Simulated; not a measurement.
# How long does RPA@PBE take for In10N11H28?

In10N11H28 has 49 atoms, and is taken here with a charge of +1 and with spin multiplicity 1. A run at the RPA@PBE/def2-SVP level (554 basis functions) took 24 s, on one NVIDIA H100 GPU and 2 threads of an AMD EPYC 7R13 (Zen 3), building on an earlier run.

Neighbour distances: In–N 2.14 to 2.25 Å, In–H 1.71 to 1.74 Å, N–H 1.02 to 1.03 Å. Single points, run with an electronic-structure code. Each run used one NVIDIA H100 GPU and 2 threads of an AMD EPYC 7R13 (Zen 3).
- PBE-D4 (def2-SVP, 554 functions; no search from other starts; density fitting; core potential; started from an earlier run; also forces): 17 s; energy −2519.49430 hartree, HOMO–LUMO gap 4.10 eV
- r²SCAN-D4 (def2-SVP, 554 functions; no search from other starts; density fitting; core potential; started from an earlier run; also forces): 17 s; energy −2520.59014 hartree, HOMO–LUMO gap 4.57 eV
- PBE0-D4 (def2-SVP, 554 functions; no search from other starts; density fitting; core potential; started from an earlier run): 12 s; energy −2519.54810 hartree, HOMO–LUMO gap 6.14 eV
- ωB97M-V (STO-3G, 353 functions): 25 s; energy −57461.95849 hartree
- MP2 (def2-SVP, 554 functions; 51 frozen orbitals; no search from other starts; core potential; started from an earlier run): 20 s; energy −2509.96090 hartree, correlation energy −2.92959 hartree
- RPA@PBE (def2-SVP, 554 functions; 51 frozen orbitals; no search from other starts; core potential; started from an earlier run): 24 s; energy −2511.47749 hartree, correlation energy −4.79107 hartree

No ratio to PBE-D4/def2-SVP is drawn for the higher levels, because of different settings or a start from an earlier run. A busy host probably lengthened the run of PBE0-D4/def2-SVP.

The RPA@PBE/def2-SVP run was launched with `dft run in.yaml --threads 2 --pin off --events-out ev --progress --plain --max-ram 32768MiB --backend cuda --devices 0, --max-vram 18GiB`.

Times are wall-clock times, each measured once on a shared host, where other jobs can slow it. Other jobs may have used the GPU too. The program was a development build of December 2026, and later builds may differ in speed. Unless noted, its times include a search for a lower state from other starts. Results belong to these settings; their convergence is not shown here.
